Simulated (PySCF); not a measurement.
# The cost of calculations on C6H12OSi

C6H12OSi (SMILES C=CO[SiH2]C1CCC1) has 20 atoms, and is taken here as neutral and with spin multiplicity 1. An NMR calculation at the PBE0/pcSseg-1 level (203 basis functions) took 56 s in PySCF, on 1 thread of an Arm Neoverse N1. Every run below took under five minutes.

Neighbour distances include: Si–O 1.69 Å, Si–C 1.87 Å, C–O 1.35 Å, C–C 1.34 to 1.55 Å. NMR calculations, computed with PySCF 2.14.0 (with in-house routines). Settings: pcSseg-1 (203 functions); density fitting. Hardware for each run: 1 thread of an Arm Neoverse N1.
- PBE0 (continuum solvent, methanol): 56 s; mean C shielding 128.5 ppm, mean H shielding 27.93 ppm, HOMO–LUMO gap 7.60 eV
- ωB97X-D: 68 s; mean C shielding 128.6 ppm, mean H shielding 28.19 ppm, HOMO–LUMO gap 11.23 eV

No cost ratio is given, since the runs differ in settings.

Each time is the wall time of a single run on a host shared with other jobs, which makes it rough. The results hold for the settings shown, and need not be converged.
